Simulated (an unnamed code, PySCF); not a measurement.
# The cost of calculations on C8H15N

C8H15N (SMILES C1CCC2NCCC2C1) has 24 atoms, and is taken here as neutral and with spin multiplicity 1. An NMR calculation at the PBE0/pcSseg-1 level (228 basis functions) needed 40 s in PySCF, on 1 thread of an Arm Neoverse V2.

Neighbour distances: C–N 1.45 to 1.46 Å, C–C 1.52 to 1.54 Å, N–H 1.02 Å, C–H 1.10 to 1.11 Å. NMR calculations, computed with PySCF 2.14.0 (with in-house routines). Settings: pcSseg-1 (228 functions); density fitting. Each one ran with 1 thread of an Arm Neoverse V2.

| Method | Mean C shielding (ppm) | Mean H shielding (ppm) | HOMO–LUMO gap (eV) | Wall time | Notes |
| --- | --- | --- | --- | --- | --- |
| PBE0 | 150.2 | 29.60 | 7.55 | 40 s | continuum solvent, water |
| ωB97X-D | 150.3 | 29.83 | 11.02 | 47 s |  |

No ratio is drawn from the two times, since the runs differ in settings.

Neighbour distances at the start: C–N 1.47 Å, C–C 1.52 to 1.53 Å, N–H 1.02 Å, C–H 1.09 to 1.10 Å. Geometry optimisation, computed with the unnamed code. Settings: def2-SVP (201 functions), PBE-D3(BJ). Result: energy −367.89436 hartree, dipole 1.15 D.

Times are wall-clock times, each measured once on a shared host, where other jobs can slow it. The unnamed code was a development build of December 2026. The results hold for the settings shown, and need not be converged.
